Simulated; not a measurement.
# The cost of calculations on Ru34Ag

The system is a supercell of composition Ru34Ag. A run at the r²SCAN level (35 atoms, 2×2×2 k mesh) finished in 6.4 s, on one NVIDIA H100 GPU and 2 threads of an AMD EPYC 7R13 (Zen 3). Every run below took under ten seconds.

Cell: 35 atoms, edges of 8.168, 8.168 and 8.574 Å, angles of 90°, 90° and 120°, 14.15 Å³ per atom. Single points with forces, computed with an electronic-structure code. Settings: a 2×2×2 k mesh; no spin polarisation. Each run used one NVIDIA H100 GPU and 2 threads of an AMD EPYC 7R13 (Zen 3).
- LDA (plane waves to 420 eV with PAW (an earlier set)): 4.2 s; no gap, largest force 0.238 eV/Å
- PBEsol (plane waves to 420 eV with PAW (an earlier set)): 3.5 s; no gap, largest force 0.154 eV/Å
- r²SCAN (plane waves to 500 eV with PAW (an earlier set)): 6.4 s; no gap, largest force 0.127 eV/Å

No ratio to LDA is drawn for r²SCAN, since the runs differ in settings.

Each time is the wall time of a single run on a shared host, where other jobs can slow it. Other jobs may have used the GPU too. The program was a development build of December 2026, and later builds may differ in speed. The results hold for the settings shown, and need not be converged.
